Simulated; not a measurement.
What r²SCAN and CCSD(T) cost for C4H6B2

C4H6B2 (SMILES BB1C=CC=C1) has 12 atoms, and is taken here as neutral and with spin multiplicity 1. A run at the CCSD(T)/def2-SVP level (114 basis functions) needed 7.8 s, on 2 threads of an Intel Xeon Platinum 8375C (Ice Lake). Every run below took under ten seconds.

Neighbour distances include: C–C 1.36 to 1.51 Å, B–C 1.60 Å, B–B 1.65 Å, C–H 1.10 Å. Single points, computed with an electronic-structure code. Hardware for each run: 2 threads of an Intel Xeon Platinum 8375C (Ice Lake).

Method   Basis                       Energy (hartree)  Correlation energy (hartree)  Wall time  Notes
MP2      def2-TZVPP (270 functions)  −205.12767        −0.81147                      6.6 s      6 frozen orbitals
CCSD(T)  def2-SVP (114 functions)    −204.85528        −0.75995                      7.8 s      6 frozen orbitals

No ratio is drawn from the two times, since the runs differ in settings.

Another geometry was used too. Neighbour distances include: C–C 1.34 to 1.48 Å, B–C 1.59 Å, B–B 1.61 Å, C–H 1.08 Å. Single point, run with an electronic-structure code. Settings: def2-SVP (114 functions); no search from other starts. r²SCAN-D4 took 1.4 s on 2 threads of an Intel Xeon Platinum 8375C (Ice Lake). Result: energy −205.34425 hartree, HOMO–LUMO gap 2.15 eV.

The CCSD(T)/def2-SVP run was launched with:
    dft run input.yaml --threads 2 --pin off --max-ram 5220MiB --events-out events.jsonl --progress --plain --runs-dir runs

Times are wall-clock times, each measured once on a host shared with other jobs, which makes it rough. The times of the program are those of a development build of December 2026. Unless noted, its times include a search for a lower state from other starts. The results hold for the settings shown, and need not be converged.
